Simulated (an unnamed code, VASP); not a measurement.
# Zr4H2S8: results and run times by method

The system is a slab of composition Zr4H2S8. A relaxation of the atoms at the r²SCAN-D3(BJ) level (14 atoms, 2×2×1 k mesh) took 11 min in the unnamed code, on 2 threads of an Intel Xeon Platinum 8259CL (Cascade Lake).

Starting cell: 14 atoms, edges of 7.360, 7.360 and 13.900 Å, angles of 90°, 90° and 120°. Relaxation of the atoms, computed with the unnamed code. Settings: plane waves to 500 eV with PAW; a 2×2×1 k mesh; no spin polarisation. r²SCAN-D3(BJ) took 11 min on 2 threads of an Intel Xeon Platinum 8259CL (Cascade Lake). Result: gap 1.53 eV.

Another structure of this composition: 14 atoms, edges of 7.298, 7.298 and 20.917 Å, angles of 90°, 90° and 120°. Single point with forces and stress, computed with VASP 6.6.1. Settings: plane waves to 400 eV with PAW (H, S, Zr_sv); a 6×6×1 k mesh; no spin polarisation; PBE-D3(BJ). Result: gap 1.10 eV, largest force 0.040 eV/Å.

The r²SCAN-D3(BJ) run was launched with `dft run input.yaml --threads 2 --pin off --max-ram 5120MiB --backend cpu --events-out ev --progress --plain --runs-dir out`.

Each time is the wall time of a single run on a host shared with other jobs, which makes it rough. The times of the unnamed code are those of a development build of December 2026. Gaps lie between the cell's highest filled and lowest empty level on the k mesh. The results hold for the settings shown, and need not be converged.
